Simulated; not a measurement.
# Mg7O7 at 3 levels of theory: results, times and hardware

Mg7O7 has 14 atoms, and is taken here with a charge of −1 and with spin multiplicity 2. A run at the PBE0-D4/def2-SVP level (224 basis functions) finished in 44 s, on 4 threads of an Arm Neoverse V2, building on an earlier run. Every run below took under five minutes.

Neighbour distances: Mg–Mg 2.74 to 3.41 Å, Mg–O 1.87 to 2.23 Å, O–O 1.58 Å. Single points, computed with an electronic-structure code. Settings: def2-SVP (224 functions); unrestricted; no search from other starts; started from an earlier run. Each one ran with 4 threads of an Arm Neoverse V2.

| Method | Energy (hartree) | Wall time | Notes |
| --- | --- | --- | --- |
| PBE-D4 | −1925.28489 | 17 s | also forces |
| r²SCAN-D4 | −1926.23804 | 1.8 min |  |
| PBE0-D4 | −1925.35836 | 44 s |  |

No ratio to PBE-D4 is drawn for r²SCAN-D4 or PBE0-D4, since the runs differ in settings.

The PBE0-D4 run was launched with `dft run in.yaml --threads 4 --pin off --events-out ev --progress --plain --max-ram 6963MiB`.

Times are wall-clock times, each measured once on a host shared with other jobs, which makes it rough. The times of the program are those of a development build of December 2026. The results hold for the settings shown, and need not be converged.
